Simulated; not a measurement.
# What PBE and PBE0 cost for Ga5Al

Ga5Al has 6 atoms, and is taken here as neutral and with spin multiplicity 3, which need not be its ground state. A run at the PBE0-D4/def2-TZVP level (277 basis functions) finished in 33 s, on 4 threads of an Arm Neoverse V2. Every run below took under a minute.

Neighbour distances: Ga–Ga 2.55 to 2.62 Å, Ga–Al 2.55 to 2.57 Å. Single points, run with an electronic-structure code. Settings: def2-TZVP (277 functions); unrestricted; no search from other starts. Each run used 4 threads of an Arm Neoverse V2.

| Method | Energy (hartree) | Wall time | Notes |
| --- | --- | --- | --- |
| PBE-D4 | −9865.21835 | 10 s | started from an earlier run |
| r²SCAN-D4 | −9866.68554 | 31 s | started from an earlier run |
| PBE0-D4 | −9865.39774 | 33 s |  |

No ratio to PBE-D4 is drawn for r²SCAN-D4 or PBE0-D4, because of different settings or a start from an earlier run.

The PBE0-D4 run was launched with `dft run in.yaml --threads 4 --pin off --events-out ev --progress --plain --max-ram 4787MiB`.

Each time is the wall time of a single run on a shared host, where other jobs can slow it. The program was a development build of December 2026, and later builds may differ in speed. Results belong to these settings; their convergence is not shown here.
